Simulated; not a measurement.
# GaAs: results and run times by method

The system is a periodic cell of composition GaAs. A run at the HSE06 level (128 atoms, 1×1×1 k mesh) needed 6.1 min, on one NVIDIA GB300 GPU and 8 threads of an Arm Neoverse V2. Every run below took under ten minutes.

Cell: 128 atoms, space group F-43m, edges of 16.009 Å, angles of 60°, 22.67 Å³ per atom. Single points with forces, populations and analysis of states, computed with an electronic-structure code. Settings: a 1×1×1 k mesh; no spin polarisation. Each run used one NVIDIA GB300 GPU and 8 threads of an Arm Neoverse V2.

| Method | Basis | Gap (eV) | Wall time | Notes |
| --- | --- | --- | --- | --- |
| PBEsol | PAW, 420 eV | 0.40 | 15 s | also stress |
| r²SCAN | PAW, 500 eV | 0.98 | 23 s |  |
| HSE06 | PAW, 420 eV | 1.45 | 6.1 min |  |

No ratio to PBEsol is drawn for r²SCAN or HSE06, since the runs differ in settings. The gap is 1.05 eV wider with HSE06 than with PBEsol.

The HSE06 run was launched with `dft run in.yaml --threads 8 --pin off --max-ram 118750MiB --runs-dir r --events-out ev --progress --plain --backend cuda --devices 0,`.

Times are wall-clock times, each measured once on a host shared with other jobs, which makes it rough. Other jobs may have used the GPU too. The times of the program are those of a development build of December 2026. Gaps are read on the k mesh, which can miss the band edges. The results hold for the settings shown, and need not be converged.
